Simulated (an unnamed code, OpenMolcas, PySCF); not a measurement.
How long does full CI take for BPH4?

BPH4 (SMILES BP) has 6 atoms, and is taken here as neutral and with spin multiplicity 3, which need not be its ground state. A run at the full CI/STO-3G level (18 basis functions) took 2.9 s in the unnamed code, on 1 thread of an AMD EPYC 7R13 (Zen 3).

Neighbour distances: B–P 1.84 Å, P–H 1.38 Å, B–H 1.17 Å. Single points, computed with the unnamed code. Settings: STO-3G (18 functions); unrestricted. Each one ran with 1 thread of an AMD EPYC 7R13 (Zen 3).

Method    Energy (hartree)  Correlation energy (hartree)  Wall time  Notes
BLYP      −364.16350        –                             1.3 s
PBE       −364.00235        –                             1.4 s
r²SCAN    −364.19306        –                             2.8 s
HF        −363.42944        –                             0.10 s
B3LYP     −364.23703        –                             1.3 s
HSE06     −364.05475        –                             1.6 s
ωB97M-V   −364.22633        –                             12 s
B2PLYP    −364.00998        –                             1.6 s      6 frozen orbitals
MP2       −363.48828        −0.05884                      0.10 s     6 frozen orbitals
RPA@PBE   −363.56946        −0.16262                      1.7 s      6 frozen orbitals
CCSD(T)   −363.51854        −0.08910                      0.18 s     6 frozen orbitals
CCSDT     −363.51884        −0.08940                      0.60 s     6 frozen orbitals
CCSDT(Q)  −363.51885        −0.08941                      0.76 s     6 frozen orbitals
CCSDTQ    −363.51885        −0.08941                      24 s       6 frozen orbitals
full CI   −363.51881        –                             2.9 s      6 frozen orbitals

No ratio to PBE is drawn for the higher levels, because of different settings or searches for a lower state. CCSDTQ lies 0.31 millihartree below CCSD(T).

The geometry is the same as above. Single points, computed with PySCF 2.14.0. Settings: STO-3G (18 functions); unrestricted.

Method   Energy (hartree)  Correlation energy (hartree)  Dipole (D)  Notes
PBE      −364.00235        –                             4.26
r²SCAN   −364.19307        –                             4.58
B3LYP    −364.23703        –                             4.60
B2PLYP   −364.00998        –                             –           6 frozen orbitals
MP2      −363.48828        −0.05884                      –           6 frozen orbitals
CISD     −363.51412        −0.08468                      –           6 frozen orbitals
CCSD(T)  −363.51854        −0.08910                      –           6 frozen orbitals
CCSDT    −363.51884        −0.08940                      –           6 frozen orbitals

CCSDT lies 0.30 millihartree below CCSD(T).

The geometry is the same as above. Single points, run with OpenMolcas 26.06. Settings: STO-3G (18 functions). Each run used 1 thread of an Arm Neoverse V1.

Method   Energy (hartree)  Dipole (D)  Notes
PBE      −364.00235        4.26        unrestricted
r²SCAN   −364.19310        4.58        unrestricted
HF       −363.42944        5.59        unrestricted
PBE0     −364.06421        4.76        unrestricted
CCSD(T)  −363.51851        –           6 frozen orbitals; restricted open-shell

The full CI run was launched with:
    dft run run.yaml --threads 1 --pin off --max-ram 2610MiB --events-out events.jsonl --progress --plain --runs-dir runs

Times are wall-clock times, each measured once on a host shared with other jobs, which makes it rough. The times of the unnamed code are those of a development build of December 2026. Unless noted, its times include a search for a lower state from other starts. The results hold for the settings shown, and need not be converged.
